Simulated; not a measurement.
# CH2OS: results and run times by method

CH2OS has 5 atoms, and is taken here as neutral and with spin multiplicity 1. A run at the CCSD(T)/def2-TZVPP level (132 basis functions) took 11 s, on 2 threads of an Arm Neoverse V1.

Neighbour distances: S–O 1.46 Å, C–S 1.55 Å, S–H 1.34 Å, C–H 1.09 Å. Single points, run with an electronic-structure code. Settings: def2-TZVPP (132 functions). Each run used 2 threads of an Arm Neoverse V1.

| Method | Energy (hartree) | Correlation energy (hartree) | HOMO–LUMO gap (eV) | Wall time | Notes |
| --- | --- | --- | --- | --- | --- |
| PBE-D4 | −512.35557 | – | – | 1.1 s |  |
| r²SCAN-D4 | −512.55960 | – | – | 2.1 s |  |
| B3LYP-D4 | −512.66093 | – | – | 1.4 s |  |
| PBE0-D4 | −512.37382 | – | 6.15 | 1.2 s |  |
| ωB97M-V | −512.57217 | – | – | 4.8 s |  |
| CCSD(T) | −511.94894 | −0.63707 | – | 11 s | 7 frozen orbitals |

On like hardware and at like settings, r²SCAN-D4 took about 2.0 times as long as PBE-D4, ωB97M-V about 4.5 times and CCSD(T) about 10 times.

The CCSD(T) run was launched with `dft run in.yaml --threads 2 --pin off --events-out ev --progress --plain --max-ram 4352MiB`.

Each time is the wall time of a single run on a host shared with other jobs, which makes it rough. The times of the program are those of a development build of December 2026. Unless noted, its times include a search for a lower state from other starts. Results belong to these settings; their convergence is not shown here.
